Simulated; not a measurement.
Timings for GeI2F2: MP2 and CCSD(T)

GeI2F2 has 5 atoms, and is taken here as neutral and with spin multiplicity 3, which need not be its ground state. A run at the CCSD(T)/def2-SVP level (112 basis functions) needed 2.9 min, on 2 threads of an Arm Neoverse V2. Every run below took under five minutes.

Neighbour distances: I–I 3.29 Å, Ge–I 2.66 to 2.98 Å, Ge–F 1.74 to 1.75 Å. Single points, run with an electronic-structure code. Settings: unrestricted; core potential. Each one ran with 2 threads of an Arm Neoverse V2.

Method   Basis                       Energy (hartree)  Correlation energy (hartree)  Wall time  Notes
MP2      def2-TZVPP (210 functions)  −2869.44204       −1.71420                      36 s       19 frozen orbitals
CCSD(T)  def2-SVP (112 functions)    −2868.02591       −0.84640                      2.9 min    19 frozen orbitals

No cost ratio is given, since the runs differ in settings.

The CCSD(T)/def2-SVP run was launched with:
    dft run input.yaml --threads 2 --pin off --max-ram 5220MiB --events-out events.jsonl --progress --plain --runs-dir runs

Times are wall-clock times, each measured once on a shared host, where other jobs can slow it. The program was a development build of December 2026, and later builds may differ in speed. Unless noted, its times include a search for a lower state from other starts. Results belong to these settings; their convergence is not shown here.
